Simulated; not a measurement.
# Timings for CH2FNOSi: LDA, CCSD(T) and more

CH2FNOSi (SMILES O[Si]1(F)C=N1) has 7 atoms, and is taken here as neutral and with spin multiplicity 1. A run at the CCSD(T)/def2-TZVPP level (194 basis functions) finished in 86 s, on 2 threads of an Arm Neoverse V1. Every run below took under five minutes.

Neighbour distances include: Si–F 1.57 Å, Si–O 1.62 Å, Si–N 1.73 Å, Si–C 1.74 Å. Single points, run with an electronic-structure code. Each run used 2 threads of an Arm Neoverse V1.

| Method | Basis | Energy (hartree) | Correlation energy (hartree) | HOMO–LUMO gap (eV) | Dipole (D) | Wall time | Notes |
| --- | --- | --- | --- | --- | --- | --- | --- |
| LDA | def2-TZVPP (194 functions) | −555.69043 | – | 3.03 | – | 1.2 s |  |
| revPBE-D4 | def2-TZVPP (194 functions) | −558.67367 | – | 3.20 | – | 2.0 s |  |
| B97M-V | def2-TZVPP (194 functions) | −558.66916 | – | 3.85 | – | 9.5 s |  |
| r²SCAN-D4 | def2-TZVPP (194 functions) | −558.65538 | – | 3.61 | 2.50 | 5.5 s | also forces |
| CAM-B3LYP-D4 | def2-TZVPP (194 functions) | −558.73053 | – | 8.35 | – | 3.5 s |  |
| HSE06-D4 | def2-TZVPP (194 functions) | −558.38593 | – | 4.89 | – | 3.5 s |  |
| PBE0-D4 | def2-TZVPP (194 functions) | −558.40448 | – | 5.69 | – | 3.2 s |  |
| PBE-QIDH | def2-TZVPP (194 functions) | −558.28084 | – | – | – | 6.0 s | 9 frozen orbitals |
| MP2 | def2-QZVPP (358 functions) | −557.94963 | −1.01637 | – | – | 18 s | 9 frozen orbitals |
| RPA@PBE | def2-TZVPP (194 functions) | −558.29388 | −1.44280 | – | – | 5.0 s | 9 frozen orbitals |
| CCSD(T) | def2-TZVPP (194 functions) | −557.90063 | −0.98963 | – | – | 86 s | 9 frozen orbitals |

At the same numerical settings on the same kind of machine, PBE-QIDH/def2-TZVPP took about 4.8 times as long as LDA/def2-TZVPP, RPA@PBE/def2-TZVPP about 4.0 times and CCSD(T)/def2-TZVPP about 68 times. No ratio to LDA/def2-TZVPP is drawn for r²SCAN-D4/def2-TZVPP or MP2/def2-QZVPP, since the runs differ in settings.

The CCSD(T)/def2-TZVPP run was launched with `dft run in.yaml --threads 2 --pin off --events-out ev --progress --plain --max-ram 4352MiB`.

Each time is the wall time of a single run on a shared host, where other jobs can slow it. The program was a development build of December 2026, and later builds may differ in speed. Unless noted, its times include a search for a lower state from other starts. The results hold for the settings shown, and need not be converged.
